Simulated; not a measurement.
# How long does r²SCAN take for Ag2Cl3?

The system is a crystal of composition Ag2Cl3. A relaxation of cell and atoms at the r²SCAN level (10 atoms, 6×6×6 k mesh) took 9.6 min, on 1 thread of an Arm Neoverse N1.

Starting cell: 10 atoms, space group R-3c, edges of 7.154 Å, angles of 55.1°, 22.95 Å³ per atom. Relaxations of cell and atoms, computed with an electronic-structure code. Settings: a 6×6×6 k mesh; no spin polarisation.

| Method | Basis | Relaxed volume (Å³/atom) | Gap (eV) | Wall time | Hardware |
| --- | --- | --- | --- | --- | --- |
| PBE | PAW, 420 eV | 23.69 | none | 3.5 min | 1 thread, Arm Neoverse V1 |
| r²SCAN | PAW, 500 eV | 22.86 | none | 9.6 min | 1 thread, Arm Neoverse N1 |

No cost ratio is given, since the runs differ in hardware and settings.

The r²SCAN run was launched with `dft run input.yaml --threads 1 --pin off --max-ram 2560MiB --backend cpu --events-out ev --progress --plain --runs-dir out`.

Each time is the wall time of a single run on a host shared with other jobs, which makes it rough. The times of the program are those of a development build of December 2026. Results belong to these settings; their convergence is not shown here.
